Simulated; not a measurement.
# The cost of calculations on C5H4ClN

C5H4ClN (SMILES C#CC(C#N)CCl) has 11 atoms, and is taken here as neutral and with spin multiplicity 1. A run at the r²SCAN-D4/def2-SVP level (122 basis functions) finished in 2.3 s, on 2 threads of an Intel Xeon at 2.7 GHz. Every run below took under ten seconds.

Neighbour distances: C–Cl 1.79 Å, C–N 1.14 Å, C–C 1.20 to 1.53 Å, C–H 1.05 to 1.10 Å. Single points, computed with an electronic-structure code. Each one ran with 2 threads of an Intel Xeon at 2.7 GHz.
- r²SCAN-D4 (def2-SVP, 122 functions; no search from other starts): 2.3 s; energy −707.27914 hartree
- HF (STO-3G, 43 functions): 0.49 s; energy −697.55656 hartree

No ratio is drawn from the two times, since the runs differ in settings.

The r²SCAN-D4/def2-SVP run was launched with `dft run input.yaml --threads 2 --pin off --max-ram 4350MiB --events-out events.jsonl --progress --plain --runs-dir runs`.

Each time is the wall time of a single run on a host shared with other jobs, which makes it rough. The times of the program are those of a development build of December 2026. Unless noted, its times include a search for a lower state from other starts. The results hold for the settings shown, and need not be converged.
